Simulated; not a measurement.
The cost of calculations on CHBN

CHBN (SMILES [BH-]1=C=N1) has 4 atoms, and is taken here with a charge of −1 and with spin multiplicity 1. A run at the CCSD(T)/def2-TZVPPD level (128 basis functions) took 4.5 s, on 2 threads of an Arm Neoverse V2.

Neighbour distances: C–N 1.38 Å, B–N 1.42 Å, B–C 1.51 Å, B–H 1.20 Å. Single points, run with an electronic-structure code. Each run used 2 threads of an Arm Neoverse V2.

Method     Basis                     Energy (hartree)  Wall time  Notes
r²SCAN-D4  def2-SVPD (68 functions)  −118.07601        0.64 s     no search from other starts
HF         STO-3G (16 functions)     −115.84716        0.06 s

No cost ratio is given, since the runs differ in settings.

Another geometry was used too. Neighbour distances: C–N 1.35 Å, B–N 1.40 Å, B–C 1.51 Å, B–H 1.20 Å. Single point, run with an electronic-structure code. Settings: def2-TZVPPD (128 functions). CCSD(T) (3 frozen orbitals) took 4.5 s on 2 threads of an Arm Neoverse V2. Result: energy −118.01912 hartree, correlation energy −0.48368 hartree.

The CCSD(T)/def2-TZVPPD run was launched with:
    dft run input.yaml --threads 2 --pin off --max-ram 4350MiB --events-out events.jsonl --progress --plain --runs-dir runs

Each time is the wall time of a single run on a shared host, where other jobs can slow it. The program was a development build of December 2026, and later builds may differ in speed. Unless noted, its times include a search for a lower state from other starts. Results belong to these settings; their convergence is not shown here.
